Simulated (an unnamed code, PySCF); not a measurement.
# How long does CCSD(T) take for C3H10N?

C3H10N (SMILES CC[NH2+]C) has 14 atoms, and is taken here with a charge of +1 and with spin multiplicity 1. A run at the CCSD(T)/def2-SVP level (106 basis functions) took 4.8 s in the unnamed code, on 2 threads of an Intel Xeon Platinum 8375C (Ice Lake).

Neighbour distances: C–N 1.48 to 1.49 Å, C–C 1.52 Å, N–H 1.03 Å, C–H 1.09 Å. NMR calculations, computed with PySCF 2.14.0 (with in-house routines). Settings: density fitting. Each one ran with 1 thread of an Intel Xeon 6975P-C (Granite Rapids).

| Method | Basis | Mean C shielding (ppm) | Mean H shielding (ppm) | HOMO–LUMO gap (eV) | Notes |
| --- | --- | --- | --- | --- | --- |
| OPBE | 6-31++G** (132 functions) | 164.5 | 28.70 | 8.04 | also field gradients |
| HSE06 | def2-TZVP (184 functions) | 153.0 | 28.84 | 9.68 |  |
| PBE0 | pcSseg-1 (118 functions) | 151.8 | 28.56 | 10.63 | also field gradients |

No ratio to OPBE/6-31++G** is drawn for HSE06/def2-TZVP or PBE0/pcSseg-1, since the runs differ in settings.

Another geometry was used too. Neighbour distances: C–N 1.51 to 1.54 Å, C–C 1.52 Å, N–H 1.04 Å, C–H 1.10 to 1.11 Å. Single points, run with the unnamed code. Each run used 2 threads of an Intel Xeon Platinum 8375C (Ice Lake).

| Method | Basis | Energy (hartree) | Correlation energy (hartree) | Wall time | Notes |
| --- | --- | --- | --- | --- | --- |
| MP2 | def2-TZVPP (264 functions) | −174.46514 | −0.74319 | 4.2 s | 4 frozen orbitals |
| CCSD(T) | def2-SVP (106 functions) | −174.21740 | −0.68703 | 4.8 s | 4 frozen orbitals |

No ratio is drawn from the two times, since the runs differ in settings.

Another geometry was used too. Neighbour distances: C–N 1.48 to 1.50 Å, C–C 1.52 Å, N–H 1.03 Å, C–H 1.09 Å. Single point, computed with the unnamed code. Settings: def2-SVP (106 functions); no search from other starts. r²SCAN-D4 took 1.2 s on 2 threads of an Intel Xeon Platinum 8375C (Ice Lake). Result: energy −174.60667 hartree.

The CCSD(T)/def2-SVP run was launched with `dft run input.yaml --threads 2 --pin off --max-ram 4350MiB --events-out events.jsonl --progress --plain --runs-dir runs`.

Times are wall-clock times, each measured once on a host shared with other jobs, which makes it rough. The times of the unnamed code are those of a development build of December 2026. Unless noted, its times include a search for a lower state from other starts. Results belong to these settings; their convergence is not shown here.
